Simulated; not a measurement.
# CH4OSi2 at 6 levels of theory: results, times and hardware

CH4OSi2 has 8 atoms, and is taken here as neutral and with spin multiplicity 1. A run at the CCSD(T)/def2-TZVPP level (202 basis functions) finished in 19 s, on 2 threads of an AMD EPYC 9R45 (Zen 5). Every run below took under a minute.

Neighbour distances include: Si–O 1.65 Å, Si–C 1.87 to 1.94 Å, Si–H 1.55 Å, O–H 0.97 Å. Single points, run with an electronic-structure code. Settings: def2-TZVPP (202 functions). Each run used 2 threads of an AMD EPYC 9R45 (Zen 5).

| Method | Energy (hartree) | Correlation energy (hartree) | HOMO–LUMO gap (eV) | Wall time | Notes |
| --- | --- | --- | --- | --- | --- |
| PBE-D4 | −694.31863 | – | – | 0.90 s |  |
| r²SCAN-D4 | −694.62153 | – | – | 1.6 s |  |
| B3LYP-D4 | −694.79843 | – | – | 1.1 s |  |
| PBE0-D4 | −694.37095 | – | 3.66 | 1.2 s |  |
| ωB97M-V | −694.66462 | – | – | 3.4 s |  |
| CCSD(T) | −693.63257 | −0.69031 | – | 19 s | 12 frozen orbitals |

At the same numerical settings on the same kind of machine, ωB97M-V took about 2.1 times as long as r²SCAN-D4, and CCSD(T) about 12 times.

The CCSD(T) run was launched with `dft run in.yaml --threads 2 --pin off --events-out ev --progress --plain --max-ram 4352MiB`.

Times are wall-clock times, each measured once on a host shared with other jobs, which makes it rough. The times of the program are those of a development build of December 2026. Unless noted, its times include a search for a lower state from other starts. The results hold for the settings shown, and need not be converged.
